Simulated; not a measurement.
# C3H3NaZn at 4 levels of theory: results, times and hardware

C3H3NaZn has 8 atoms, and is taken here as neutral and with spin multiplicity 1. A run at the CCSD(T)/def2-SVP level (103 basis functions) took 32 s, on 2 threads of an Intel Xeon at 2.5 GHz (Skylake/Cascade Lake). Every run below took under a minute.

Neighbour distances include: Na–Zn 2.79 Å, Zn–C 2.27 Å, Na–C 2.46 Å, C–C 1.27 to 1.37 Å. Single points, run with an electronic-structure code. Hardware for each run: 2 threads of an Intel Xeon at 2.5 GHz (Skylake/Cascade Lake).

| Method | Basis | Energy (hartree) | Correlation energy (hartree) | HOMO–LUMO gap (eV) | Dipole (D) | Wall time | Notes |
| --- | --- | --- | --- | --- | --- | --- | --- |
| PBE0 | def2-TZVPD (224 functions) | −2057.29045 | – | 3.67 | 3.84 | 14 s | also forces |
| MP2 | def2-TZVPP (231 functions) | −2056.45819 | −1.49221 | – | – | 18 s | 9 frozen orbitals |
| CCSD(T) | def2-SVP (103 functions) | −2055.34317 | −0.80921 | – | – | 32 s | 9 frozen orbitals |

No ratio to PBE0/def2-TZVPD is drawn for MP2/def2-TZVPP or CCSD(T)/def2-SVP, since the runs differ in settings.

Another geometry was used too. Neighbour distances include: Na–Zn 2.59 Å, Zn–C 2.28 Å, Na–C 2.41 Å, C–C 1.24 to 1.37 Å. Single point, run with an electronic-structure code. Settings: def2-SVP (103 functions); no search from other starts. r²SCAN-D4 took 3.9 s on 2 threads of an Intel Xeon at 2.5 GHz (Skylake/Cascade Lake). Result: energy −2057.21938 hartree, HOMO–LUMO gap 3.03 eV.

The CCSD(T)/def2-SVP run was launched with `dft run input.yaml --threads 2 --pin off --max-ram 4350MiB --events-out events.jsonl --progress --plain --runs-dir runs`.

Times are wall-clock times, each measured once on a host shared with other jobs, which makes it rough. The times of the program are those of a development build of December 2026. Unless noted, its times include a search for a lower state from other starts. Results belong to these settings; their convergence is not shown here.
